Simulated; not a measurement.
# AlPN: results and run times by method

AlPN has 3 atoms, and is taken here with a charge of +1 and with spin multiplicity 3, which need not be its ground state. A run at the CCSD(T)/def2-QZVPP level (197 basis functions) took 84 s, on 4 threads of an Arm Neoverse V1. Every run below took under five minutes.

Neighbour distances: P–N 1.53 Å, Al–N 1.82 Å. Single points, run with an electronic-structure code.

| Method | Basis | Energy (hartree) | Correlation energy (hartree) | Wall time | Hardware | Notes |
| --- | --- | --- | --- | --- | --- | --- |
| PBE | cc-pVDZ (50 functions) | −637.84531 | – | 14 s | 1 thread, AMD EPYC | unrestricted |
| B97M-V | cc-pVDZ (50 functions) | −638.03762 | – | 33 s | 1 thread, AMD EPYC | unrestricted |
| r²SCAN | cc-pVDZ (50 functions) | −638.11595 | – | 11 s | 1 thread, AMD EPYC | unrestricted |
| HF | cc-pVDZ (50 functions) | −636.81550 | – | 6.0 s | 1 thread, AMD EPYC | unrestricted |
| B3LYP | cc-pVDZ (50 functions) | −638.23020 | – | 4.1 s | 1 thread, AMD EPYC | unrestricted |
| PBE0 | cc-pVDZ (50 functions) | −637.88649 | – | 4.2 s | 1 thread, AMD EPYC | unrestricted |
| ωB97M-V | cc-pVDZ (50 functions) | −638.14882 | – | 11 s | 1 thread, AMD EPYC | unrestricted |
| B2PLYP | cc-pVDZ (50 functions) | −637.90329 | – | 4.6 s | 1 thread, AMD EPYC | 11 frozen orbitals; unrestricted |
| MP2 | cc-pVDZ (50 functions) | −637.10974 | −0.30010 | 20 s | 1 thread, AMD EPYC | no frozen orbitals; restricted open-shell; also forces |
| RPA@PBE | cc-pVDZ (50 functions) | −637.25802 | −0.47601 | 15 s | 1 thread, AMD EPYC | 11 frozen orbitals; unrestricted |
| CCSD(T) | cc-pVDZ (50 functions) | −637.12765 | −0.31215 | 42 s | 1 thread, AMD EPYC | 11 frozen orbitals; unrestricted |
| CCSD(T) | def2-TZVPP (115 functions) | −637.23463 | −0.37661 | 19 s | 1 × NVIDIA H100 + 2 threads, AMD EPYC 7R13 (Zen 3) | 11 frozen orbitals; unrestricted |
| CCSD(T) | def2-QZVPP (197 functions) | −637.27644 | −0.39937 | 84 s | 4 threads, Arm Neoverse V1 | 11 frozen orbitals; unrestricted |
| CCSDT(Q) | cc-pVDZ (50 functions) | −637.13093 | −0.31543 | 1.7 min | 1 thread, AMD EPYC | 11 frozen orbitals; unrestricted |

No ratio to PBE/cc-pVDZ is drawn for the higher levels, because of different hardware or settings or searches for a lower state. CCSDT(Q)/cc-pVDZ lies 3.28 millihartree below CCSD(T)/cc-pVDZ. The T1 diagnostic reaches 0.050, so coupled cluster is less dependable here than usual.

The CCSD(T)/def2-QZVPP run was launched with `dft run in.yaml --threads 4 --pin off --events-out ev --progress --plain --max-ram 9574MiB`.

Times are wall-clock times, each measured once on a host shared with other jobs, which makes it rough. Other jobs may have used the GPU too. The program was a development build of December 2026, and later builds may differ in speed. Unless noted, its times include a search for a lower state from other starts. The results hold for the settings shown, and need not be converged.
